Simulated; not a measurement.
# C5H8OSe: results and run times by method

C5H8OSe (SMILES CC1CC(=O)C[Se]1) has 15 atoms, and is taken here as neutral and with spin multiplicity 3, which need not be its ground state. A run at the PBE0/def2-SVPD level (228 basis functions) took 27 s, on 4 threads of an Arm Neoverse V1. Every run below took under a minute.

Neighbour distances: C–Se 1.97 to 2.01 Å, C–O 1.21 Å, C–C 1.53 Å, C–H 1.10 to 1.11 Å. Single point, computed with an electronic-structure code. Settings: def2-SVPD (228 functions); unrestricted. PBE0 took 27 s on 4 threads of an Arm Neoverse V1. Result: energy −2670.92120 hartree.

Another geometry was used too. Neighbour distances: C–Se 1.96 to 2.00 Å, C–O 1.20 Å, C–C 1.51 to 1.52 Å, C–H 1.09 Å. Single point, run with an electronic-structure code. Settings: def2-SVP (156 functions); unrestricted; no search from other starts. r²SCAN-D4 took 5.7 s on 4 threads of an Arm Neoverse V1. Result: energy −2671.33880 hartree.

The PBE0/def2-SVPD run was launched with `dft run input.yaml --threads 4 --pin off --max-ram 7830MiB --events-out events.jsonl --progress --plain --runs-dir runs`.

Each time is the wall time of a single run on a shared host, where other jobs can slow it. The program was a development build of December 2026, and later builds may differ in speed. Unless noted, its times include a search for a lower state from other starts. The results hold for the settings shown, and need not be converged.
